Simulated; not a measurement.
# What PBE and CCSD(T) cost for AlSiH8O4

AlSiH8O4 has 14 atoms, and is taken here as neutral and with spin multiplicity 2. A run at the CCSD(T)/def2-TZVPP level (320 basis functions) finished in 18 s, on one NVIDIA H100 GPU and 4 threads of an AMD EPYC 7R13 (Zen 3). Every run below took under a minute.

Neighbour distances: Si–O 1.63 Å, Al–O 1.73 to 1.93 Å, Si–H 1.49 Å, O–H 0.96 to 1.01 Å. No bond of normal length joins AlSiH6O3 and H2O, which come within 1.58 Å. The geometry need not be a minimum. Single points, run with an electronic-structure code. Settings: unrestricted.

| Method | Basis | Energy (hartree) | Correlation energy (hartree) | Wall time | Hardware | Notes |
| --- | --- | --- | --- | --- | --- | --- |
| LDA | def2-TZVPP (320 functions) | −833.54543 | – | 2.6 s | 1 × NVIDIA H100 + 4 threads, AMD EPYC 7R13 (Zen 3) |  |
| PBE-D4 | def2-TZVPP (320 functions) | −837.34418 | – | 2.8 s | 1 × NVIDIA H100 + 4 threads, AMD EPYC 7R13 (Zen 3) |  |
| B97M-V | def2-TZVPP (320 functions) | −837.71909 | – | 5.5 s | 1 × NVIDIA H100 + 4 threads, AMD EPYC 7R13 (Zen 3) |  |
| r²SCAN-D4 | def2-TZVPP (320 functions) | −837.75888 | – | 4.8 s | 1 × NVIDIA H100 + 4 threads, AMD EPYC 7R13 (Zen 3) |  |
| HF | STO-3G (46 functions) | −824.66332 | – | 0.36 s | 4 threads, AMD EPYC 7R13 (Zen 3) |  |
| B3LYP-D4 | def2-TZVPP (320 functions) | −838.02184 | – | 3.0 s | 1 × NVIDIA H100 + 4 threads, AMD EPYC 7R13 (Zen 3) |  |
| PBE0-D4 | def2-TZVPP (320 functions) | −837.39716 | – | 2.9 s | 1 × NVIDIA H100 + 4 threads, AMD EPYC 7R13 (Zen 3) |  |
| ωB97M-V | def2-TZVPP (320 functions) | −837.80858 | – | 7.5 s | 1 × NVIDIA H100 + 4 threads, AMD EPYC 7R13 (Zen 3) |  |
| B2PLYP | def2-TZVPP (320 functions) | −837.52412 | – | 4.6 s | 1 × NVIDIA H100 + 4 threads, AMD EPYC 7R13 (Zen 3) | 14 frozen orbitals |
| MP2 | def2-QZVPP (608 functions) | −836.62007 | −1.29279 | 3.6 s | 1 × NVIDIA H100 + 4 threads, AMD EPYC 7R13 (Zen 3) | 14 frozen orbitals |
| RPA@PBE | def2-TZVPP (320 functions) | −837.11963 | −1.90796 | 6.5 s | 1 × NVIDIA H100 + 4 threads, AMD EPYC 7R13 (Zen 3) | 14 frozen orbitals |
| CCSD(T) | def2-TZVPP (320 functions) | −836.56632 | −1.27145 | 18 s | 1 × NVIDIA H100 + 4 threads, AMD EPYC 7R13 (Zen 3) | 14 frozen orbitals |

No ratio to PBE-D4/def2-TZVPP is drawn for the higher levels, because of different settings or searches for a lower state.

The CCSD(T)/def2-TZVPP run was launched with `dft run in.yaml --threads 4 --pin off --events-out ev --progress --plain --max-ram 46080MiB --backend cuda --devices 0, --max-vram 37GiB`.

Times are wall-clock times, each measured once on a host shared with other jobs, which makes it rough. Other jobs may have used the GPU too. The times of the program are those of a development build of December 2026. Unless noted, its times include a search for a lower state from other starts. Results belong to these settings; their convergence is not shown here.
